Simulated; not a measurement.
# Hf5Se4S6: results and run times by method

The system is a periodic cell of composition Hf5Se4S6. A run at the HSE06 level (15 atoms, 2×2×2 k mesh) needed 3.9 min, on 4 threads of an Intel Xeon Platinum 8259CL (Cascade Lake). Every run below took under ten minutes.

Cell: 15 atoms, space group P1, edges of 5.936, 6.320 and 9.655 Å, angles of 109.1°, 90.2° and 90.2°, 22.82 Å³ per atom. Single points with bands on a path, run with an electronic-structure code. Settings: no spin polarisation. Each one ran with 4 threads of an Intel Xeon Platinum 8259CL (Cascade Lake).
- PBE-D3(BJ) (plane waves to 420 eV with PAW; 2×2×2 mesh; also forces and stress): 8.0 s; gap 0.59 eV, pressure 0.2 GPa, largest force 0.046 eV/Å
- r²SCAN (plane waves to 500 eV with PAW; 6×6×4 mesh; also forces and stress): 5.0 min; gap 0.91 eV, pressure 1.6 GPa, largest force 0.293 eV/Å
- HSE06 (plane waves to 420 eV with PAW; 2×2×2 mesh): 3.9 min; gap 1.33 eV

No ratio to PBE-D3(BJ) is drawn for r²SCAN or HSE06, since the runs differ in settings. From PBE-D3(BJ) to HSE06 the gap goes from 0.59 to 1.33 eV.

The HSE06 run was launched with `dft run input.yaml --threads 4 --pin off --max-ram 10240MiB --backend cpu --events-out ev --progress --plain --runs-dir out`.

Times are wall-clock times, each measured once on a shared host, where other jobs can slow it. The program was a development build of December 2026, and later builds may differ in speed. Gaps are read on the k mesh, which can miss the band edges. Results belong to these settings; their convergence is not shown here.
